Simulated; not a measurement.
# What HF and r²SCAN cost for CaSiPH5

CaSiPH5 (SMILES [SiH2-][PH2+][CaH]) has 8 atoms, and is taken here as neutral and with spin multiplicity 1. A run at the r²SCAN-D4/def2-SVP level (85 basis functions) needed 7.2 s, on 1 thread of an AMD EPYC (Zen 3). Every run below took under ten seconds.

Neighbour distances include: Ca–P 2.66 Å, Si–P 2.25 Å, Ca–H 1.79 Å, P–H 1.39 to 1.41 Å. Single points, computed with an electronic-structure code. Each one ran with 1 thread of an AMD EPYC (Zen 3).

| Method | Basis | Energy (hartree) | Wall time | Notes |
| --- | --- | --- | --- | --- |
| r²SCAN-D4 | def2-SVP (85 functions) | −1310.97587 | 7.2 s | no search from other starts |
| HF | STO-3G (36 functions) | −1295.24621 | 0.89 s |  |

No cost ratio is given, since the runs differ in settings.

The r²SCAN-D4/def2-SVP run was launched with `dft run input.yaml --threads 1 --pin off --max-ram 2610MiB --events-out events.jsonl --progress --plain --runs-dir runs`.

Times are wall-clock times, each measured once on a host shared with other jobs, which makes it rough. The times of the program are those of a development build of December 2026. Unless noted, its times include a search for a lower state from other starts. The results hold for the settings shown, and need not be converged.
